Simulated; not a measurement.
# The cost of calculations on CuSi47C48H

The system is a supercell of composition CuSi47C48H with a charge of −2 per cell. A run at the HSE06 level (97 atoms, 1×1×1 shifted k mesh) needed 3.6 min, on 8 threads of an AMD EPYC 7R43 (Zen 3), building on an earlier run. Every run below took under five minutes.

Cell: 97 atoms, edges of 10.718, 10.718 and 10.129 Å, angles of 90°, 90° and 120°, 10.39 Å³ per atom. Single points with forces, run with an electronic-structure code. Settings: no spin polarisation. Each run used 8 threads of an AMD EPYC 7R43 (Zen 3).
- PBE (plane waves to 420 eV with PAW (an earlier set); 2×2×2 shifted mesh; started from an earlier run; also populations and analysis of states): 51 s; gap 1.35 eV, largest force 0.060 eV/Å
- r²SCAN (plane waves to 500 eV with PAW (an earlier set); 1×1×1 shifted mesh): 30 s; gap 1.78 eV, largest force 0.435 eV/Å
- HSE06 (plane waves to 420 eV with PAW (an earlier set); 1×1×1 shifted mesh; started from an earlier run; also populations and analysis of states): 3.6 min; gap 2.48 eV, largest force 0.477 eV/Å

No ratio to PBE is drawn for r²SCAN or HSE06, since the runs differ in settings.

The HSE06 run was launched with `dft run input.yaml --threads 8 --pin off --max-ram 18841MiB --backend cpu --events-out ev --progress --plain --runs-dir out`.

Times are wall-clock times, each measured once on a host shared with other jobs, which makes it rough. The program was a development build of December 2026, and later builds may differ in speed. Gaps lie between the cell's highest filled and lowest empty level on the k mesh. The results hold for the settings shown, and need not be converged.
